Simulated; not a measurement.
How long does r²SCAN take for C5H8OSi?

C5H8OSi (SMILES C=C([SiH3])C(=C)C=O) has 15 atoms, and is taken here as neutral and with spin multiplicity 1. A run at the r²SCAN-D4/def2-SVP level (142 basis functions) needed 2.1 s, on 2 threads of an Intel Xeon Platinum 8488C (Sapphire Rapids). Every run below took under ten seconds.

Neighbour distances include: Si–C 1.90 Å, C–O 1.21 Å, C–C 1.33 to 1.46 Å, Si–H 1.46 to 1.48 Å. Single points, run with an electronic-structure code. Each run used 2 threads of an Intel Xeon Platinum 8488C (Sapphire Rapids).

Method     Basis                     Energy (hartree)  HOMO–LUMO gap (eV)  Wall time  Notes
r²SCAN-D4  def2-SVP (142 functions)  −559.52487        3.34                2.1 s      no search from other starts
HF         STO-3G (47 functions)     −551.01959        –                   0.34 s

No ratio is drawn from the two times, since the runs differ in settings.

The r²SCAN-D4/def2-SVP run was launched with:
    dft run input.yaml --threads 2 --pin off --max-ram 5220MiB --events-out events.jsonl --progress --plain --runs-dir runs

Times are wall-clock times, each measured once on a host shared with other jobs, which makes it rough. The times of the program are those of a development build of December 2026. Unless noted, its times include a search for a lower state from other starts. Results belong to these settings; their convergence is not shown here.
